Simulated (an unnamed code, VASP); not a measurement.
What r²SCAN cost for KSnH3

The system is a crystal of composition KSnH3. A relaxation of cell and atoms at the r²SCAN+rVV10 level (10 atoms, 6×6×6 k mesh) finished in 88 s in the unnamed code, on 4 threads of an Arm Neoverse V1.

Starting cell: 10 atoms, space group R-3m, edges of 7.604 Å, angles of 43°, 18.51 Å³ per atom. Relaxation of cell and atoms, computed with the unnamed code. Settings: plane waves to 500 eV with PAW; a 6×6×6 k mesh; no spin polarisation. r²SCAN+rVV10 took 88 s on 4 threads of an Arm Neoverse V1. Result: relaxed volume 18.66 Å³/atom, gap 2.19 eV.

The cell is the same as at the start above. Single point with forces and stress, run with VASP 6.6.1. Settings: plane waves to 500 eV with PAW (H, K_sv, Sn_d); a 4×4×4 k mesh; no spin polarisation; PBEsol. Result: gap 2.00 eV, pressure −0.1 GPa, largest force 0.008 eV/Å.

The r²SCAN+rVV10 run was launched with:
    dft run input.yaml --threads 4 --pin off --max-ram 4608MiB --backend cpu --events-out ev --progress --plain --runs-dir out

Each time is the wall time of a single run on a host shared with other jobs, which makes it rough. The times of the unnamed code are those of a development build of December 2026. Gaps are read on the k mesh, which can miss the band edges. Results belong to these settings; their convergence is not shown here.
